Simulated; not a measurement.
# What PBE and CCSD(T) cost for Pb3S5

Pb3S5 has 8 atoms, and is taken here as neutral and with spin multiplicity 1. A run at the CCSD(T)/def2-SVP level (168 basis functions) finished in 95 s, on 4 threads of an Arm Neoverse V2, building on an earlier run. Every run below took under five minutes.

Neighbour distances: Pb–S 2.64 to 2.97 Å, S–S 2.13 to 2.14 Å. Single points, computed with an electronic-structure code. Settings: no search from other starts; core potential; started from an earlier run. Each one ran with 4 threads of an Arm Neoverse V2.

| Method | Basis | Energy (hartree) | Correlation energy (hartree) | HOMO–LUMO gap (eV) | Dipole (D) | Wall time | Notes |
| --- | --- | --- | --- | --- | --- | --- | --- |
| LDA | def2-TZVP (335 functions) | −2562.38503 | – | 1.87 | – | 4.5 s |  |
| PBE-D4 | def2-TZVP (335 functions) | −2569.23500 | – | 1.92 | 4.63 | 9.5 s | also forces |
| r²SCAN-D4 | def2-TZVP (335 functions) | −2570.08959 | – | 2.21 | – | 20 s |  |
| BHLYP-D4 | def2-TZVP (335 functions) | −2569.58273 | – | 4.95 | – | 22 s |  |
| PBE0-D4 | def2-TZVP (335 functions) | −2569.26883 | – | 3.49 | – | 21 s |  |
| B2PLYP | def2-TZVP (335 functions) | −2568.62192 | – | – | – | 32 s | 37 frozen orbitals |
| MP2 | def2-TZVP (335 functions) | −2565.52393 | −2.08418 | – | – | 24 s | 37 frozen orbitals |
| CCSD(T) | def2-SVP (168 functions) | −2563.76638 | −1.02970 | – | – | 95 s | 37 frozen orbitals |

No ratio to PBE-D4/def2-TZVP is drawn for the higher levels, since the runs differ in settings.

The CCSD(T)/def2-SVP run was launched with `dft run in.yaml --threads 4 --pin off --events-out ev --progress --plain --max-ram 4787MiB`.

Times are wall-clock times, each measured once on a host shared with other jobs, which makes it rough. The program was a development build of December 2026, and later builds may differ in speed. The results hold for the settings shown, and need not be converged.
